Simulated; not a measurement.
B4N3H6F at 3 levels of theory: results, times and hardware

B4N3H6F (SMILES BN1BNB(F)NB1) has 14 atoms, and is taken here as neutral and with spin multiplicity 1. A run at the CCSD(T)/def2-SVP level (142 basis functions) needed 40 s, on 2 threads of an Intel Xeon Platinum 8488C (Sapphire Rapids). Every run below took under a minute.

Neighbour distances: B–F 1.34 Å, B–N 1.42 to 1.46 Å, N–H 1.01 Å, B–H 1.20 to 1.21 Å. Single points, computed with an electronic-structure code. Each run used 2 threads of an Intel Xeon Platinum 8488C (Sapphire Rapids).

Method   Basis                       Energy (hartree)  Correlation energy (hartree)  Wall time  Notes
MP2      def2-TZVPP (332 functions)  −366.75110        −1.23343                      11 s       8 frozen orbitals
CCSD(T)  def2-SVP (142 functions)    −366.17175        −1.07272                      40 s       8 frozen orbitals

No ratio is drawn from the two times, since the runs differ in settings.

Another geometry was used too. Neighbour distances: B–F 1.34 Å, B–N 1.41 to 1.44 Å, N–H 1.01 Å, B–H 1.17 Å. Single point, run with an electronic-structure code. Settings: def2-SVP (142 functions); no search from other starts. r²SCAN-D4 took 2.4 s on 2 threads of an Intel Xeon Platinum 8488C (Sapphire Rapids). Result: energy −366.96207 hartree, HOMO–LUMO gap 6.24 eV.

The CCSD(T)/def2-SVP run was launched with:
    dft run input.yaml --threads 2 --pin off --max-ram 5220MiB --events-out events.jsonl --progress --plain --runs-dir runs

Each time is the wall time of a single run on a shared host, where other jobs can slow it. The program was a development build of December 2026, and later builds may differ in speed. Unless noted, its times include a search for a lower state from other starts. Results belong to these settings; their convergence is not shown here.
